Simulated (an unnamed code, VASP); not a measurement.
TiSn2Te4 at 2 levels of theory: results, times and hardware

The system is a crystal of composition TiSn2Te4. A run at the r²SCAN level (7 atoms, 4×4×8 k mesh) finished in 82 s in the unnamed code, on 1 thread of an AMD EPYC 7R43 (Zen 3).

Starting cell: 7 atoms, space group Cmmm, edges of 7.671, 7.671 and 4.260 Å, angles of 90°, 90° and 107.3°, 34.19 Å³ per atom. Relaxation of cell and atoms, computed with VASP 6.6.1. Settings: plane waves to 500 eV with PAW (Sn_d, Te, Ti_sv); a 4×4×8 k mesh; no spin polarisation; PBE. Result: relaxed volume 34.03 Å³/atom, no gap.

Another cell: 7 atoms, space group Cmmm, edges of 7.697, 7.697 and 4.197 Å, angles of 90°, 90° and 106.6°, 34.05 Å³ per atom. Single point with forces and stress, computed with the unnamed code. Settings: plane waves to 500 eV with PAW; a 4×4×8 k mesh; no spin polarisation. r²SCAN took 82 s on 1 thread of an AMD EPYC 7R43 (Zen 3). Result: no gap, pressure −0.7 GPa, largest force 0.037 eV/Å.

The r²SCAN run was launched with:
    dft run input.yaml --threads 1 --pin off --max-ram 2560MiB --backend cpu --events-out ev --progress --plain --runs-dir out

Each time is the wall time of a single run on a host shared with other jobs, which makes it rough. The times of the unnamed code are those of a development build of December 2026. Results belong to these settings; their convergence is not shown here.
